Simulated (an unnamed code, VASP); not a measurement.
# Timings for B32N32H: PBEsol and HSE06

The system is a supercell of composition B32N32H with a charge of +1 per cell. A run at the HSE06 level (65 atoms, 1×1×1 shifted k mesh) finished in 6.0 min in VASP, with 1 MPI rank on an Intel Xeon 6975P-C (Granite Rapids).

Cell: 65 atoms, edges of 7.212 Å, angles of 90°, 5.77 Å³ per atom. Single points with forces, stress and fields on a grid, computed with VASP 6.6.1. Settings: plane waves to 520 eV with PAW (B, H, N); a 1×1×1 shifted k mesh; no spin polarisation; symmetry off. Each run used 1 MPI rank on an Intel Xeon 6975P-C (Granite Rapids).
- PBEsol: 69 s; largest force 0.040 eV/Å
- HSE06 (PRECFOCK = Fast): 6.0 min; largest force 0.632 eV/Å

No cost ratio is given, because of possibly different loads on the hosts. The time of HSE06 includes a first step with PBE, which took 72 s. A busy host probably lengthened the run of HSE06.

The starting cell is the same as above. Relaxation of the atoms, run with the unnamed code. Further output: populations and analysis of states. Settings: plane waves to 420 eV with PAW; a 1×1×1 shifted k mesh; no spin polarisation; symmetry off. HSE06 result: gap 5.94 eV.

Each step of the HSE06 (VASP) run was launched with `mpirun -np 1 vasp_std > vasp.out`.

Times are wall-clock times, each measured once on a host shared with other jobs, which makes it rough. The unnamed code was a development build of December 2026. Gaps lie between the cell's highest filled and lowest empty level on the k mesh. The 1×1×1 mesh is coarse, and a denser one would cost more. Results belong to these settings; their convergence is not shown here.
